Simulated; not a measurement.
What r²SCAN and CCSD(T) cost for AlNH3OBr

AlNH3OBr (SMILES N[O][AlH][Br]) has 7 atoms, and is taken here as neutral and with spin multiplicity 1. A run at the CCSD(T)/def2-TZVP level (165 basis functions) needed 40 s, on 2 threads of an Intel Xeon Platinum 8375C (Ice Lake). Every run below took under a minute.

Neighbour distances include: Al–Br 2.24 Å, Al–O 1.64 Å, N–O 1.42 Å, Al–H 1.51 Å. Single points, computed with an electronic-structure code. Hardware for each run: 2 threads of an Intel Xeon Platinum 8375C (Ice Lake).

Method     Basis                    Energy (hartree)  HOMO–LUMO gap (eV)  Wall time  Notes
r²SCAN-D4  def2-SVP (93 functions)  −2947.80881       4.73                3.6 s      no search from other starts
HF         STO-3G (40 functions)    −2913.04690       –                   0.46 s

No cost ratio is given, since the runs differ in settings. A busy host probably lengthened the run of r²SCAN-D4/def2-SVP.

Another geometry was used too. Neighbour distances include: Al–Br 2.25 Å, Al–O 1.72 Å, N–O 1.42 Å, Al–H 1.57 Å. Single point, computed with an electronic-structure code. Settings: def2-TZVP (165 functions). CCSD(T) (16 frozen orbitals) took 40 s on 2 threads of an Intel Xeon Platinum 8375C (Ice Lake). Result: energy −2946.35140 hartree, correlation energy −0.84122 hartree.

The CCSD(T)/def2-TZVP run was launched with:
    dft run input.yaml --threads 2 --pin off --max-ram 4350MiB --events-out events.jsonl --progress --plain --runs-dir runs

Each time is the wall time of a single run on a host shared with other jobs, which makes it rough. The times of the program are those of a development build of December 2026. Unless noted, its times include a search for a lower state from other starts. Results belong to these settings; their convergence is not shown here.
